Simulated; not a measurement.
# WH6 at 4 levels of theory: results, times and hardware

WH6 has 7 atoms, and is taken here as neutral and with spin multiplicity 1. A geometry optimisation at the B3LYP/def2-SVP level (62 basis functions) needed 70 s, on 1 thread of an Arm Neoverse V1. Every run below took under five minutes.

Neighbour distances at the start: W–H 1.72 Å. Geometry optimisations, run with an electronic-structure code. Settings: def2-SVP (62 functions); core potential. Each run used 1 thread of an Arm Neoverse V1.
- PBE-D4: 49 s; energy −70.32560 hartree
- B3LYP: 70 s; energy −70.34045 hartree
- BHLYP: 15 s; energy −70.15831 hartree
- PBE0-D4: 44 s; energy −70.27011 hartree

No ratio to PBE-D4 is drawn for B3LYP, BHLYP or PBE0-D4, because of possibly different numbers of steps.

The B3LYP run was launched with `dft run input.yaml --threads 1 --pin off --max-ram 2048MiB --backend cpu --events-out ev --progress --plain --runs-dir out`.

Each time is the wall time of a single run on a shared host, where other jobs can slow it. The times of the program are those of a development build of December 2026. Unless noted, its times include a search for a lower state from other starts. The results hold for the settings shown, and need not be converged.
